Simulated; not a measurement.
# Timings for C2H6B: PBE, CCSD(T) and more

C2H6B has 9 atoms, and is taken here with a charge of +1 and with spin multiplicity 1. A run at the CCSD(T)/def2-TZVP level (129 basis functions) took 15 s, on 1 thread of an Arm Neoverse V1. Every run below took under a minute.

Neighbour distances: B–C 1.48 Å, C–H 1.11 Å. Single points, run with an electronic-structure code. Settings: def2-TZVP (129 functions). Each run used 1 thread of an Arm Neoverse V1.

| Method | Energy (hartree) | Correlation energy (hartree) | Wall time | Notes |
| --- | --- | --- | --- | --- |
| PBE | −104.25340 | – | 2.1 s |  |
| SVWN5 | −103.35555 | – | 1.2 s |  |
| r²SCAN | −104.34484 | – | 4.5 s |  |
| HF | −103.68545 | – | 1.0 s |  |
| B3LYP | −104.42705 | – | 2.7 s |  |
| PBE0-D4 | −104.27856 | – | 2.5 s |  |
| ωB97M-V | −104.34737 | – | 9.0 s |  |
| B2PLYP | −104.30328 | – | 4.2 s | 3 frozen orbitals |
| MP2 | −104.09158 | −0.40613 | 1.6 s | 3 frozen orbitals |
| CCSD(T) | −104.14709 | −0.46164 | 15 s | 3 frozen orbitals |

On like hardware and at like settings, ωB97M-V took about 4.3 times as long as PBE, B2PLYP about 2.0 times and MP2 about 0.75 times. A ratio under one can come from fewer iterations or a quieter host. No ratio to PBE is drawn for CCSD(T), since the runs differ in settings. MP2 gives 88 % of the correlation energy of CCSD(T).

The CCSD(T) run was launched with `dft run job.yaml --threads 1 --pin off --max-ram 3480MiB --events-out events.jsonl --progress --plain --runs-dir runs`.

Each time is the wall time of a single run on a shared host, where other jobs can slow it. The times of the program are those of a development build of December 2026. Unless noted, its times include a search for a lower state from other starts. Results belong to these settings; their convergence is not shown here.
